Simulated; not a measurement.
# CH5MgSi: results and run times by method

CH5MgSi has 8 atoms, and is taken here with a charge of −1 and with spin multiplicity 1. A run at the CCSD(T)/def2-TZVPPD level (205 basis functions) needed 1.8 min, on 2 threads of an Arm Neoverse V1. Every run below took under five minutes.

Neighbour distances include: Mg–Si 2.93 Å, Si–C 1.75 Å, Si–H 1.54 Å, C–H 1.09 Å. No bond of normal length joins CH3MgSi and H2, which come within 2.76 Å. Single points, computed with an electronic-structure code. Settings: def2-TZVPPD (205 functions). Hardware for each run: 2 threads of an Arm Neoverse V1.

| Method | Energy (hartree) | Correlation energy (hartree) | HOMO–LUMO gap (eV) | Wall time | Notes |
| --- | --- | --- | --- | --- | --- |
| PBE-D4 | −530.32557 | – | – | 3.6 s |  |
| r²SCAN-D4 | −530.56570 | – | – | 6.0 s |  |
| B3LYP-D4 | −530.71751 | – | – | 3.8 s |  |
| PBE0-D4 | −530.37279 | – | 2.67 | 3.7 s |  |
| ωB97M-V | −530.57862 | – | – | 15 s |  |
| CCSD(T) | −529.85522 | −0.59927 | – | 1.8 min | 7 frozen orbitals |

With matching settings and hardware, r²SCAN-D4 took about 1.7 times as long as PBE-D4, ωB97M-V about 4.0 times and CCSD(T) about 29 times.

The CCSD(T) run was launched with `dft run in.yaml --threads 2 --pin off --events-out ev --progress --plain --max-ram 4352MiB`.

Times are wall-clock times, each measured once on a host shared with other jobs, which makes it rough. The program was a development build of December 2026, and later builds may differ in speed. Unless noted, its times include a search for a lower state from other starts. Results belong to these settings; their convergence is not shown here.
